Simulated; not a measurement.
Ga46SiO72: results and run times by method

The system is a supercell of composition Ga46SiO72 with a charge of +1 per cell. A run at the HSE06 level (119 atoms, 1×1×1 shifted k mesh) needed 1.9 min, on one NVIDIA GB200 GPU and 8 threads of an Arm Neoverse V2. Every run below took under five minutes.

Cell: 119 atoms, edges of 12.277, 9.142 and 11.621 Å, angles of 90°, 103.7° and 90°, 10.65 Å³ per atom. Single point with forces, populations and analysis of states, computed with an electronic-structure code. Settings: plane waves to 420 eV with PAW; a 1×1×1 shifted k mesh; spin-polarised; symmetry off. HSE06 took 1.9 min on one NVIDIA GB200 GPU and 8 threads of an Arm Neoverse V2. Result: gap 1.02 eV, largest force 1.581 eV/Å, net moment 3.00 μB.

The forces show that the atoms are well away from equilibrium.

Starting cell: 119 atoms, edges of 12.277, 9.142 and 11.621 Å, angles of 90°, 103.7° and 90°, 10.65 Å³ per atom. Its atoms' positions may differ from those above. Relaxation of the atoms, computed with an electronic-structure code. Further output: populations. Settings: plane waves to 420 eV with PAW; a 1×1×1 shifted k mesh; spin-polarised; symmetry off. PBEsol took 17 s on one NVIDIA GB200 GPU and 8 threads of an Arm Neoverse V2. Result: gap 0.10 eV, net moment 3.00 μB.

The HSE06 run was launched with:
    dft run in.yaml --threads 8 --pin off --max-ram 118750MiB --runs-dir r --events-out ev --progress --plain --backend cuda --devices 0, --max-vram 170GiB

Each time is the wall time of a single run on a host shared with other jobs, which makes it rough. Other jobs may have used the GPU too. The program was a development build of December 2026, and later builds may differ in speed. With spin, its times can include a search for a lower state. Gaps lie between the cell's highest filled and lowest empty level on the k mesh. The results hold for the settings shown, and need not be converged.
